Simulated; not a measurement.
# The cost of calculations on B2NOF

B2NOF has 5 atoms, and is taken here as neutral and with spin multiplicity 3, which need not be its ground state. A run at the r²SCAN-D4/def2-SVP level (70 basis functions) took 2.0 s, on 1 thread of an Intel Xeon 6975P-C (Granite Rapids).

Neighbour distances: B–F 1.29 Å, B–O 1.19 Å, B–N 1.25 Å. No bond of normal length joins BO and BNF, which come within 2.04 Å. Single points, run with an electronic-structure code. Settings: unrestricted. Each one ran with 1 thread of an Intel Xeon 6975P-C (Granite Rapids).
- r²SCAN-D4 (def2-SVP, 70 functions; no search from other starts): 2.0 s; energy −279.03869 hartree
- HF (STO-3G, 25 functions): 0.38 s; energy −274.26187 hartree

No ratio is drawn from the two times, since the runs differ in settings. ⟨S²⟩ of the unrestricted determinant reaches 2.21, against 2.00 for a pure spin state.

The r²SCAN-D4/def2-SVP run was launched with `dft run input.yaml --threads 1 --pin off --max-ram 2610MiB --events-out events.jsonl --progress --plain --runs-dir runs`.

Times are wall-clock times, each measured once on a shared host, where other jobs can slow it. The program was a development build of December 2026, and later builds may differ in speed. Unless noted, its times include a search for a lower state from other starts. Results belong to these settings; their convergence is not shown here.
